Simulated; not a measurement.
# The cost of calculations on BCl3

The system is a crystal of composition BCl3. A relaxation of cell and atoms at the r²SCAN+rVV10 level (4 atoms, 6×6×6 k mesh) needed 11 s, on 2 threads of an Arm Neoverse V2. Every run below took under a minute.

Starting cell: 4 atoms, space group Pm-3m, edges of 4.298 Å, angles of 90°, 19.85 Å³ per atom. Relaxation of cell and atoms, run with an electronic-structure code. Settings: plane waves to 500 eV with PAW; a 6×6×6 k mesh; no spin polarisation. r²SCAN+rVV10 took 11 s on 2 threads of an Arm Neoverse V2. Result: relaxed volume 20.24 Å³/atom, no gap.

Starting cell: 4 atoms, space group Pm-3m, edges of 4.904 Å, angles of 90°, 29.49 Å³ per atom. Relaxation of cell and atoms, computed with an electronic-structure code. Settings: plane waves to 420 eV with PAW; a 4×4×4 k mesh; no spin polarisation. PBE took 4.2 s on 1 thread of an Intel Xeon 6975P-C (Granite Rapids). Result: relaxed volume 20.75 Å³/atom, no gap.

The r²SCAN+rVV10 run was launched with `dft run input.yaml --threads 2 --pin off --max-ram 2211MiB --backend cpu --events-out ev --progress --plain --runs-dir out`.

Times are wall-clock times, each measured once on a host shared with other jobs, which makes it rough. The times of the program are those of a development build of December 2026. The results hold for the settings shown, and need not be converged.
